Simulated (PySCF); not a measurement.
# C5H10SSi at 2 levels of theory: results, times and hardware

C5H10SSi (SMILES C[SiH2]SC12CC1C2) has 17 atoms, and is taken here as neutral and with spin multiplicity 1. An NMR calculation at the PBE0/pcSseg-1 level (183 basis functions) needed 24 s in PySCF, on 1 thread of an Arm Neoverse V1. Every run below took under a minute.

Neighbour distances include: Si–S 2.16 Å, C–S 1.77 Å, Si–C 1.87 Å, C–C 1.48 to 1.50 Å. NMR calculations, run with PySCF 2.14.0 (with in-house routines). Settings: pcSseg-1 (183 functions); density fitting. Each one ran with 1 thread of an Arm Neoverse V1.

| Method | Mean C shielding (ppm) | Mean H shielding (ppm) | HOMO–LUMO gap (eV) | Wall time | Notes |
| --- | --- | --- | --- | --- | --- |
| PBE0 | 164.6 | 29.52 | 7.63 | 24 s | also field gradients |
| ωB97X-D | 165.1 | 29.65 | 11.22 | 31 s |  |

No ratio is drawn from the two times, since the runs differ in settings.

Times are wall-clock times, each measured once on a shared host, where other jobs can slow it. Results belong to these settings; their convergence is not shown here.
